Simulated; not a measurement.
# C3H3AlCl2O2: results and run times by method

C3H3AlCl2O2 (SMILES [Cl][Al-]1([Cl])[O]C=CC=[O+]1) has 11 atoms, and is taken here as neutral and with spin multiplicity 1. A run at the CCSD(T)/def2-SVP level (139 basis functions) needed 20 s, on 4 threads of an Arm Neoverse V2.

Neighbour distances include: Al–Cl 2.09 Å, Al–O 1.81 Å, C–O 1.27 Å, C–C 1.39 Å. Single points, run with an electronic-structure code. Each one ran with 4 threads of an Arm Neoverse V2.

| Method | Basis | Energy (hartree) | Correlation energy (hartree) | HOMO–LUMO gap (eV) | Dipole (D) | Wall time | Notes |
| --- | --- | --- | --- | --- | --- | --- | --- |
| LDA | def2-TZVPP (323 functions) | −1423.64146 | – | 3.13 | – | 2.4 s |  |
| revPBE-D4 | def2-TZVPP (323 functions) | −1429.50916 | – | 3.25 | – | 4.0 s |  |
| B97M-V | def2-TZVPP (323 functions) | −1429.45457 | – | 3.74 | – | 17 s |  |
| r²SCAN-D4 | def2-TZVPP (323 functions) | −1429.56954 | – | 3.62 | 6.10 | 9.0 s | also forces |
| HSE06-D4 | def2-TZVPP (323 functions) | −1429.04516 | – | 4.53 | – | 7.5 s |  |
| PBE0-D4 | def2-TZVPP (323 functions) | −1429.07994 | – | 5.30 | – | 7.0 s |  |
| r²SCANh-D4 | def2-TZVPP (323 functions) | −1429.54885 | – | 4.39 | – | 11 s |  |
| B2PLYP | def2-TZVPP (323 functions) | −1429.21737 | – | – | – | 11 s | 20 frozen orbitals |
| MP2 | def2-TZVPP (323 functions) | −1427.75163 | −1.36137 | – | – | 8.0 s | 20 frozen orbitals |
| RPA@PBE | def2-TZVPP (323 functions) | −1428.45287 | −2.15936 | – | – | 11 s | 20 frozen orbitals |
| CCSD(T) | def2-SVP (139 functions) | −1426.81616 | −1.13672 | – | – | 20 s | 20 frozen orbitals |

With matching settings and hardware, B2PLYP/def2-TZVPP took about 4.6 times as long as LDA/def2-TZVPP, MP2/def2-TZVPP about 3.3 times and RPA@PBE/def2-TZVPP about 4.4 times. No ratio to LDA/def2-TZVPP is drawn for r²SCAN-D4/def2-TZVPP or CCSD(T)/def2-SVP, since the runs differ in settings.

The CCSD(T)/def2-SVP run was launched with `dft run in.yaml --threads 4 --pin off --events-out ev --progress --plain --max-ram 11315MiB`.

Each time is the wall time of a single run on a shared host, where other jobs can slow it. The times of the program are those of a development build of December 2026. Unless noted, its times include a search for a lower state from other starts. Results belong to these settings; their convergence is not shown here.
